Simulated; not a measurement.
# The cost of calculations on GaGeNH4

GaGeNH4 has 7 atoms, and is taken here as neutral and with spin multiplicity 1. A run at the r²SCAN-D4/def2-SVP level (98 basis functions) needed 1.5 s, on 2 threads of an Intel Xeon Platinum 8259CL (Cascade Lake). Every run below took under ten seconds.

Neighbour distances include: Ga–Ge 2.78 Å, Ge–N 1.73 Å, Ga–N 1.96 Å, Ga–H 1.54 to 1.71 Å. Single points, run with an electronic-structure code. Each run used 2 threads of an Intel Xeon Platinum 8259CL (Cascade Lake).
- r²SCAN-D4 (def2-SVP, 98 functions; no search from other starts): 1.5 s; energy −4058.40557 hartree
- HF (STO-3G, 45 functions): 0.32 s; energy −4008.67787 hartree

No ratio is drawn from the two times, since the runs differ in settings.

The r²SCAN-D4/def2-SVP run was launched with `dft run input.yaml --threads 2 --pin off --max-ram 4350MiB --events-out events.jsonl --progress --plain --runs-dir runs`.

Each time is the wall time of a single run on a shared host, where other jobs can slow it. The times of the program are those of a development build of December 2026. Unless noted, its times include a search for a lower state from other starts. The results hold for the settings shown, and need not be converged.
